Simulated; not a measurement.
ThNF: results and run times by method

The system is a crystal of composition ThNF. A run at the HSE06 level (6 atoms, 4×4×4 k mesh) needed 14 s, on 8 threads of an Arm Neoverse V1. Every run below took under a minute.

Cell: 6 atoms, space group R-3m, edges of 7.216 Å, angles of 32.3°, 15.90 Å³ per atom. Single points with forces, stress and populations, run with an electronic-structure code. Settings: plane waves to 420 eV with PAW; a 4×4×4 k mesh; no spin polarisation. Each one ran with 8 threads of an Arm Neoverse V1.

Method   Gap (eV)  Pressure (GPa)  Largest force (eV/Å)  Wall time  Notes
PBE      2.66      0.0             0.007                 0.84 s     also fields on a grid
HF       10.89     5.8             0.416                 22 s       also DOS and fields on a grid
HSE06    3.91      −2.8            0.245                 14 s       also DOS
LC-ωPBE  8.98      −3.5            0.396                 23 s       also DOS and fields on a grid

With matching settings and hardware, LC-ωPBE took about as long as HF. No ratio to HF is drawn for HSE06, since the runs differ in settings. The gap is 1.25 eV wider with HSE06 than with PBE.

The HSE06 run was launched with:
    dft run input.yaml --threads 8 --pin off --max-ram 12288MiB --backend cpu --events-out ev --progress --plain --runs-dir out

Each time is the wall time of a single run on a shared host, where other jobs can slow it. The program was a development build of December 2026, and later builds may differ in speed. Gaps are read on the k mesh, which can miss the band edges. The results hold for the settings shown, and need not be converged.
